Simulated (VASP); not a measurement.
# What PBE and r²SCAN cost for RhTe

The system is a crystal of composition RhTe. A run at the r²SCAN level (2 atoms, 10×10×10 k mesh) finished in 96 s in VASP, with 1 MPI rank on an Intel Xeon. Every run below took under five minutes.

Cell: 2 atoms, space group Fm-3m, edges of 3.867 Å, angles of 60°, 20.44 Å³ per atom. Single points, run with VASP 6.6.1. Settings: no spin polarisation. Each one ran with 1 MPI rank on an Intel Xeon.
- PBE (plane waves to 500 eV with PAW (Rh_pv, Te); 6×6×6 mesh): 8.6 s; no gap, pressure 0.1 GPa
- r²SCAN (plane waves to 550 eV with PAW (Rh_pv, Te); 10×10×10 mesh): 96 s; no gap, pressure −1.3 GPa

No ratio is drawn from the two times, since the runs differ in settings. The time of r²SCAN includes a first step with PBE, which took 18 s.

Each step of the r²SCAN run was launched with `mpirun -np 1 vasp_std > vasp.out`.

Each time is the wall time of a single run on a host shared with other jobs, which makes it rough. The results hold for the settings shown, and need not be converged.
